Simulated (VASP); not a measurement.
YCoC4N4: results and run times by method

The system is a crystal of composition YCoC4N4. A run at the r²SCAN level (10 atoms, 6×6×6 k mesh) took 7.1 min in VASP, with 4 MPI ranks on an Intel Xeon Platinum 8559C (Emerald Rapids). Every run below took under ten minutes.

Cell: 10 atoms, space group P-43m, edges of 6.113 Å, angles of 90°, 22.85 Å³ per atom. Single points with forces, stress, populations and fields on a grid, run with VASP 6.6.1. Settings: a 6×6×6 k mesh; spin-polarised.

Method  Basis                         Gap (eV)  Pressure (GPa)  Largest force (eV/Å)  Net moment (μB)  Wall time  Hardware
PBE     PAW (C, Co, N, Y_sv), 520 eV  none      0.3             0.317                 2.00             9.1 min    1 MPI rank, AMD EPYC (Zen 5)
r²SCAN  PAW (C, Co, N, Y_sv), 660 eV  none      −0.7            0.629                 2.00             7.1 min    4 MPI ranks, Intel Xeon Platinum 8559C (Emerald Rapids)

No cost ratio is given, since the runs differ in hardware and settings. The time of r²SCAN includes a first step with PBE, which took 2.4 min.

Each step of the r²SCAN run was launched with:
    mpirun -np 4 vasp_std > vasp.out

Each time is the wall time of a single run on a host shared with other jobs, which makes it rough. Results belong to these settings; their convergence is not shown here.
